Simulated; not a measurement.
# The cost of calculations on C2H6N

C2H6N has 9 atoms, and is taken here with a charge of −1 and with spin multiplicity 1. A run at the CCSD(T)/def2-TZVPPD level (213 basis functions) needed 68 s, on 2 threads of an Arm Neoverse V2.

Neighbour distances: C–N 1.29 to 1.45 Å, C–H 1.10 to 1.13 Å, H–H 0.77 Å. No bond of normal length joins C2H4N and H2, which come within 2.15 Å. Single points, run with an electronic-structure code. Settings: def2-TZVPPD (213 functions). Each run used 2 threads of an Arm Neoverse V2.
- PBE-D4: 2.0 s; energy −134.35184 hartree
- r²SCAN-D4: 4.2 s; energy −134.43784 hartree
- B3LYP-D4: 2.6 s; energy −134.54605 hartree
- PBE0-D4: 2.3 s; energy −134.35660 hartree, HOMO–LUMO gap 3.40 eV
- ωB97M-V: 7.5 s; energy −134.44972 hartree
- CCSD(T) (3 frozen orbitals): 68 s; energy −134.24153 hartree, correlation energy −0.64930 hartree

With matching settings and hardware, r²SCAN-D4 took about 2.1 times as long as PBE-D4, ωB97M-V about 3.7 times and CCSD(T) about 33 times. The highest filled level lies above zero in at least one run, where the extra charge is then held only by the finite basis.

The CCSD(T) run was launched with `dft run in.yaml --threads 2 --pin off --events-out ev --progress --plain --max-ram 4352MiB`.

Times are wall-clock times, each measured once on a host shared with other jobs, which makes it rough. The times of the program are those of a development build of December 2026. Unless noted, its times include a search for a lower state from other starts. The results hold for the settings shown, and need not be converged.
